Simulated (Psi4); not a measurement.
# SiPH4F at 3 levels of theory: results, times and hardware

SiPH4F has 7 atoms, and is taken here with a charge of −1 and with spin multiplicity 2. A run at the CCSD/def2-SVPD level (103 basis functions) needed 3.2 min in Psi4, on 1 thread of an Intel Xeon 6975P-C (Granite Rapids). Every run below took under five minutes.

Neighbour distances: Si–P 2.26 Å, P–F 1.64 Å, P–H 1.40 Å, Si–H 1.46 Å. Single points, computed with Psi4 1.11. Settings: def2-SVPD (103 functions); unrestricted.

| Method | Energy (hartree) | Correlation energy (hartree) | Wall time | Hardware | Notes |
| --- | --- | --- | --- | --- | --- |
| B3LYP | −732.84496 | – | 41 s | 1 thread, Intel Xeon Platinum 8375C (Ice Lake) |  |
| PBE0 | −732.45173 | – | 41 s | 1 thread, Intel Xeon Platinum 8375C (Ice Lake) |  |
| CCSD | −731.60608 | −0.49501 | 3.2 min | 1 thread, Intel Xeon 6975P-C (Granite Rapids) | 11 frozen orbitals |

No ratio to B3LYP is drawn for CCSD, since the runs differ in hardware and settings. The highest filled level lies above zero in at least one run, where the extra charge is then held only by the finite basis.

The CCSD run was launched with `python run.py`.

Times are wall-clock times, each measured once on a host shared with other jobs, which makes it rough. Results belong to these settings; their convergence is not shown here.
